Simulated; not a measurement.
# How long does G₀W₀@PBE take for CdZnS2?

The system is a crystal of composition CdZnS2. A run at the G₀W₀@PBE level (4 atoms, 6×6×2 k mesh) took 3.8 min, on 2 threads of an Arm Neoverse V2.

Cell: 4 atoms, space group P3m1, edges of 3.965, 3.965 and 6.577 Å, angles of 90°, 90° and 120°, 22.38 Å³ per atom. Single points, computed with an electronic-structure code. Settings: no spin polarisation.

| Method | Basis | k mesh | Gap (eV) | Pressure (GPa) | Largest force (eV/Å) | Wall time | Hardware | Notes |
| --- | --- | --- | --- | --- | --- | --- | --- | --- |
| PBE | PAW, 420 eV | 12×12×4 | 1.39 | 1.7 | 0.043 | 12 s | 2 threads, Arm Neoverse V2 | also forces, stress and bands on a path |
| r²SCAN | PAW, 500 eV | 12×12×4 | 1.88 | 0.0 | 0.004 | 22 s | 2 threads, Arm Neoverse V2 | also forces, stress and bands on a path |
| HSE06 | PAW, 420 eV | 6×6×2 | 2.49 | 0.7 | 0.136 | 62 s | 4 threads, Intel Xeon at 2.5 GHz (Skylake/Cascade Lake) | also forces, stress and fields on a grid |
| PBE0 | PAW, 420 eV | 6×6×4 | 3.14 | 0.6 | 0.133 | 2.7 min | 2 threads, Arm Neoverse V2 | also forces, stress, bands on a path and fields on a grid |
| G₀W₀@PBE | PAW, 420 eV | 6×6×2 | 2.32 | – | – | 3.8 min | 2 threads, Arm Neoverse V2 | 267 empty bands; screening to 120 eV; contour deformation |

No ratio to PBE is drawn for the higher levels, since the runs differ in hardware or settings. The 2.32 eV of G₀W₀@PBE is a quasiparticle gap; its starting point has 1.39 eV.

Starting cell: 4 atoms, space group P3m1, edges of 4.007, 4.007 and 6.623 Å, angles of 90°, 90° and 120°, 23.02 Å³ per atom. Relaxations of cell and atoms, computed with an electronic-structure code. Settings: a 6×6×4 k mesh; no spin polarisation. Each one ran with 2 threads of an Arm Neoverse V2.

| Method | Basis | Relaxed volume (Å³/atom) | Gap (eV) | Wall time |
| --- | --- | --- | --- | --- |
| PBEsol | PAW, 420 eV | 21.86 | 1.33 | 11 s |
| r²SCAN | PAW, 500 eV | 22.38 | 1.88 | 37 s |

No cost ratio is given, since the runs differ in settings.

The G₀W₀@PBE run was launched with `dft run input.yaml --threads 2 --pin off --max-ram 2211MiB --backend cpu --events-out ev --progress --plain --runs-dir out`.

Each time is the wall time of a single run on a host shared with other jobs, which makes it rough. The times of the program are those of a development build of December 2026. Gaps are read on the k mesh, which can miss the band edges. The results hold for the settings shown, and need not be converged.
